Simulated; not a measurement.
# How long does r²SCAN take for KMo3S3?

The system is a crystal of composition KMo3S3. A run at the r²SCAN level (14 atoms, 5×5×8 k mesh) took 2.0 min, on 1 thread of an Arm Neoverse V2.

Cell: 14 atoms, space group P6_3/m, edges of 8.859, 8.859 and 4.423 Å, angles of 90°, 90° and 120°, 21.47 Å³ per atom. Single points with forces and stress, run with an electronic-structure code. Settings: no spin polarisation. Each one ran with 1 thread of an Arm Neoverse V2.
- LDA (plane waves to 420 eV with PAW; 5×5×8 mesh; also populations, fields on a grid and field gradients): 60 s; no gap, pressure −4.7 GPa, largest force 0.606 eV/Å
- PBE (plane waves to 420 eV with PAW; 3×3×4 mesh): 12 s; no gap, pressure 1.7 GPa, largest force 0.408 eV/Å
- r²SCAN (plane waves to 500 eV with PAW; 5×5×8 mesh; also populations and field gradients): 2.0 min; no gap, pressure 0.1 GPa, largest force 0.041 eV/Å

No ratio to PBE is drawn for r²SCAN, since the runs differ in settings.

The r²SCAN run was launched with `dft run input.yaml --threads 1 --pin off --max-ram 2560MiB --backend cpu --events-out ev --progress --plain --runs-dir out`.

Times are wall-clock times, each measured once on a shared host, where other jobs can slow it. The times of the program are those of a development build of December 2026. The results hold for the settings shown, and need not be converged.
